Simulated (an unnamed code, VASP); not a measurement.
# CaSnCl6 at 2 levels of theory: results, times and hardware

The system is a crystal of composition CaSnCl6. A relaxation of cell and atoms at the r²SCAN+rVV10 level (8 atoms, 6×6×4 k mesh) took 3.4 min in the unnamed code, on 4 threads of an Intel Xeon at 2.5 GHz (Skylake/Cascade Lake).

Starting cell: 8 atoms, space group P4/mmm, edges of 4.636, 4.636 and 7.976 Å, angles of 90°, 21.43 Å³ per atom. Relaxation of cell and atoms, computed with the unnamed code. Further output: fields on a grid. Settings: plane waves to 500 eV with PAW; a 6×6×4 k mesh; no spin polarisation. r²SCAN+rVV10 took 3.4 min on 4 threads of an Intel Xeon at 2.5 GHz (Skylake/Cascade Lake). Result: relaxed volume 22.15 Å³/atom, no gap.

The cell is the same as at the start above. Single point with forces and stress, run with VASP 6.6.1. Settings: plane waves to 520 eV with PAW (Ca_sv, Cl, Sn_d); a 4×4×2 k mesh; no spin polarisation; PBEsol. Result: no gap, pressure 0.0 GPa, largest force 0.006 eV/Å.

The r²SCAN+rVV10 run was launched with `dft run input.yaml --threads 4 --pin off --max-ram 4608MiB --backend cpu --events-out ev --progress --plain --runs-dir out`.

Times are wall-clock times, each measured once on a host shared with other jobs, which makes it rough. The unnamed code was a development build of December 2026, and later builds may differ in speed. Results belong to these settings; their convergence is not shown here.
